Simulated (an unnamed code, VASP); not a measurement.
# Timings for PbTe2: PBE, HSE06 and more

The system is a crystal of composition PbTe2. A run at the HSE06 level (3 atoms, 4×4×4 k mesh) needed 76 min in VASP, with 1 MPI rank on an Intel Xeon Platinum 8488C (Sapphire Rapids).

Cell: 3 atoms, space group R-3m, edges of 6.728 Å, angles of 36.9°, 32.72 Å³ per atom. Single points with forces and stress, run with VASP 6.6.1. Settings: plane waves to 520 eV with PAW (Pb_d, Te); no spin polarisation.

| Method | k mesh | Gap (eV) | Pressure (GPa) | Largest force (eV/Å) | Wall time | Hardware | Notes |
| --- | --- | --- | --- | --- | --- | --- | --- |
| PBE | 6×6×6 | none | 1.6 | 0.194 | 2.5 min | 1 MPI rank, Intel Xeon Platinum 8259CL (Cascade Lake) |  |
| PBEsol | 6×6×6 | none | −1.0 | 0.154 | 2.7 min | 1 MPI rank, Intel Xeon Platinum 8259CL (Cascade Lake) |  |
| r²SCAN | 6×6×6 | none | 0.9 | 0.007 | 12 min | 1 MPI rank, Intel Xeon Platinum 8259CL (Cascade Lake) | also fields on a grid |
| HSE06 | 4×4×4 | none | −0.3 | 0.087 | 76 min | 1 MPI rank, Intel Xeon Platinum 8488C (Sapphire Rapids) |  |

No ratio to PBE is drawn for r²SCAN or HSE06, since the runs differ in hardware or settings. The times of r²SCAN and HSE06 include a first step with PBE, which took 2.1 min and 32 s. A busy host probably lengthened the run of HSE06.

Starting cell: 3 atoms, space group R-3m, edges of 6.903 Å, angles of 34.6°, 31.59 Å³ per atom. Relaxation of cell and atoms, run with the unnamed code. Further output: fields on a grid. Settings: plane waves to 500 eV with PAW; a 6×6×6 k mesh; no spin polarisation; r²SCAN+rVV10. Result: relaxed volume 32.72 Å³/atom, no gap.

Each step of the HSE06 run was launched with `mpirun -np 1 vasp_std > vasp.out`.

Times are wall-clock times, each measured once on a host shared with other jobs, which makes it rough. The unnamed code was a development build of December 2026. Results belong to these settings; their convergence is not shown here.
